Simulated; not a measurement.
What revPBE0 and PBE0 cost for CH5ClMoN2

CH5ClMoN2 has 10 atoms, and is taken here with a charge of +1 and with spin multiplicity 2. A run at the PBE0/def2-TZVPD level (242 basis functions) finished in 64 s, on 2 threads of an Arm Neoverse V1. Every run below took under five minutes.

Neighbour distances include: Mo–Cl 2.28 Å, Mo–N 1.72 Å, Mo–C 2.10 Å, N–H 1.01 Å. Single point with forces, computed with an electronic-structure code. Settings: def2-TZVPD (242 functions); restricted open-shell; core potential. revPBE0-D3(BJ) took 64 s on 4 threads of an Intel Xeon 6975P-C (Granite Rapids). Result: energy −678.71095 hartree.

Another geometry was used too. Neighbour distances include: Mo–Cl 2.30 Å, Mo–N 1.72 Å, Mo–C 2.10 Å, N–H 1.02 Å. Single point, computed with an electronic-structure code. Settings: def2-TZVPD (242 functions); unrestricted; core potential. PBE0 took 64 s on 2 threads of an Arm Neoverse V1. Result: energy −678.48828 hartree.

The PBE0 run was launched with:
    dft run input.yaml --threads 2 --pin off --max-ram 5220MiB --events-out events.jsonl --progress --plain --runs-dir runs

Each time is the wall time of a single run on a host shared with other jobs, which makes it rough. The times of the program are those of a development build of December 2026. Unless noted, its times include a search for a lower state from other starts. Results belong to these settings; their convergence is not shown here.
